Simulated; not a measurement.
# How long does PBE0 take for C8H18O2Sn?

C8H18O2Sn has 29 atoms, and is taken here as neutral and with spin multiplicity 3, which need not be its ground state. A run at the PBE0-D4/def2-TZVP level (468 basis functions) needed 4.2 s, on one NVIDIA H100 GPU and 2 threads of an AMD EPYC 7R13 (Zen 3). Every run below took under ten seconds.

Neighbour distances: Sn–O 1.99 to 2.03 Å, C–O 1.42 to 1.43 Å, C–C 1.53 Å, C–H 1.10 Å. Single points, computed with an electronic-structure code. Settings: unrestricted. Each run used one NVIDIA H100 GPU and 2 threads of an AMD EPYC 7R13 (Zen 3).

| Method | Basis | Energy (hartree) | Wall time | Notes |
| --- | --- | --- | --- | --- |
| PBE-D4 | def2-TZVP (468 functions) | −679.99550 | 3.1 s | no search from other starts; density fitting; core potential; started from an earlier run |
| r²SCAN-D4 | def2-TZVP (468 functions) | −680.39622 | 4.3 s | no search from other starts; density fitting; core potential; started from an earlier run |
| PBE0-D4 | def2-TZVP (468 functions) | −680.04676 | 4.2 s | no search from other starts; density fitting; core potential |
| PBE0-DH | STO-3G (95 functions) | −6424.65289 | 3.9 s | 28 frozen orbitals; also forces |

No ratio to PBE-D4/def2-TZVP is drawn for r²SCAN-D4/def2-TZVP, PBE0-D4/def2-TZVP or PBE0-DH/STO-3G, because of different settings or a start from an earlier run.

The PBE0-D4/def2-TZVP run was launched with `dft run in.yaml --threads 2 --pin off --events-out ev --progress --plain --max-ram 20480MiB --backend cuda --devices 0, --max-vram 18GiB`.

Times are wall-clock times, each measured once on a shared host, where other jobs can slow it. Other jobs may have used the GPU too. The times of the program are those of a development build of December 2026. Unless noted, its times include a search for a lower state from other starts. Results belong to these settings; their convergence is not shown here.
